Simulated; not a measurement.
# Timings for Si217: PBEsol and HSE06

The system is a supercell of composition Si217 with a charge of +2 per cell. A run at the HSE06 level (217 atoms, 1×1×1 shifted k mesh) finished in 3.5 min, on one NVIDIA GB200 GPU and 8 threads of an Arm Neoverse V2. Every run below took under five minutes.

Cell: 217 atoms, edges of 16.298 Å, angles of 90°, 19.95 Å³ per atom. Single point with forces, populations and analysis of states, run with an electronic-structure code. Settings: plane waves to 420 eV with PAW; a 1×1×1 shifted k mesh; no spin polarisation; symmetry off. HSE06 took 3.5 min on one NVIDIA GB200 GPU and 8 threads of an Arm Neoverse V2. Result: gap 1.38 eV, largest force 0.056 eV/Å.

Starting cell: 217 atoms, edges of 16.298 Å, angles of 90°, 19.95 Å³ per atom. Its atoms' positions may differ from those above. Relaxation of the atoms, run with an electronic-structure code. Further output: populations. Settings: plane waves to 420 eV with PAW; a 1×1×1 shifted k mesh; no spin polarisation; symmetry off. PBEsol took 10 s on one NVIDIA GB200 GPU and 8 threads of an Arm Neoverse V2. Result: gap 0.74 eV.

The HSE06 run was launched with `dft run in.yaml --threads 8 --pin off --max-ram 118750MiB --runs-dir r --events-out ev --progress --plain --backend cuda --devices 0, --max-vram 170GiB`.

Each time is the wall time of a single run on a shared host, where other jobs can slow it. Other jobs may have used the GPU too. The program was a development build of December 2026, and later builds may differ in speed. Gaps lie between the cell's highest filled and lowest empty level on the k mesh. Results belong to these settings; their convergence is not shown here.
